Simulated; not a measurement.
# How long does HSE06 take for ThAu2?

The system is a crystal of composition ThAu2. A relaxation at fixed volume at the HSE06 level (3 atoms, 6×6×6 k mesh) needed 2.0 min, on 4 threads of an Arm Neoverse V2.

Starting cell: 3 atoms, space group P6/mmm, edges of 4.793, 4.793 and 3.356 Å, angles of 90°, 90° and 120°, 22.25 Å³ per atom. Relaxations at fixed volume, computed with an electronic-structure code. Settings: an 8×8×6 k mesh; no spin polarisation. Each run used 4 threads of an Intel Xeon 6975P-C (Granite Rapids).

| Method | Basis | Gap (eV) | Wall time |
| --- | --- | --- | --- |
| LDA | PAW, 420 eV | none | 2.1 s |
| revPBE-D3(BJ) | PAW, 420 eV | none | 2.8 s |
| r²SCAN | PAW, 500 eV | none | 5.2 s |

No ratio to LDA is drawn for r²SCAN, since the runs differ in settings.

Starting cell: 3 atoms, space group P6/mmm, edges of 4.780, 4.780 and 3.429 Å, angles of 90°, 90° and 120°, 22.62 Å³ per atom. Relaxation at fixed volume, computed with an electronic-structure code. Settings: plane waves to 420 eV with PAW; a 6×6×6 k mesh; no spin polarisation. HSE06 took 2.0 min on 4 threads of an Arm Neoverse V2. Result: no gap.

The HSE06 run was launched with `dft run input.yaml --threads 4 --pin off --max-ram 8192MiB --backend cpu --events-out ev --progress --plain --runs-dir out`.

Each time is the wall time of a single run on a host shared with other jobs, which makes it rough. The times of the program are those of a development build of December 2026. Results belong to these settings; their convergence is not shown here.
